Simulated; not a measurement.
# Timings for Rb2Cl: PBE, CCSD(T) and more

Rb2Cl has 3 atoms, and is taken here as neutral and with spin multiplicity 4, which need not be its ground state. A run at the CCSD(T)/def2-TZVPP level (122 basis functions) finished in 3.7 s, on 4 threads of an AMD EPYC 9B45 (Zen 5), building on an earlier run. Every run below took under ten seconds.

No bond of normal length joins Rb, Rb and Cl, which come within 4.42 Å. Single points, computed with an electronic-structure code. Settings: unrestricted; core potential; started from an earlier run. Hardware for each run: 4 threads of an AMD EPYC 9B45 (Zen 5).

| Method | Basis | Energy (hartree) | Correlation energy (hartree) | Wall time | Notes |
| --- | --- | --- | --- | --- | --- |
| BLYP-D4 | def2-TZVP (103 functions) | −508.27039 | – | 1.3 s | no search from other starts |
| PBE-D4 | def2-TZVP (103 functions) | −508.13389 | – | 1.2 s | no search from other starts |
| r²SCAN-D4 | def2-TZVP (103 functions) | −508.31285 | – | 2.9 s | no search from other starts |
| BHLYP-D4 | def2-TZVP (103 functions) | −508.25273 | – | 1.7 s | no search from other starts |
| PBE0-D4 | def2-TZVP (103 functions) | −508.17056 | – | 4.6 s |  |
| r²SCANh-D4 | def2-TZVP (103 functions) | −508.30198 | – | 2.8 s | no search from other starts |
| B2PLYP | def2-TZVP (103 functions) | −508.02101 | – | 1.7 s | 5 frozen orbitals; no search from other starts |
| MP2 | def2-TZVP (103 functions) | −507.37516 | −0.29717 | 0.40 s | 5 frozen orbitals; no search from other starts |
| RPA@PBE | def2-TZVP (103 functions) | −507.59711 | −0.53475 | 1.4 s | 5 frozen orbitals; no search from other starts |
| CCSD(T) | def2-TZVPP (122 functions) | −507.48621 | −0.40817 | 3.7 s | 5 frozen orbitals; no search from other starts |

No ratio to PBE-D4/def2-TZVP is drawn for the higher levels, because of different settings or a start from an earlier run.

The CCSD(T)/def2-TZVPP run was launched with `dft run in.yaml --threads 4 --pin off --events-out ev --progress --plain --max-ram 3916MiB`.

Each time is the wall time of a single run on a shared host, where other jobs can slow it. The times of the program are those of a development build of December 2026. Unless noted, its times include a search for a lower state from other starts. Results belong to these settings; their convergence is not shown here.
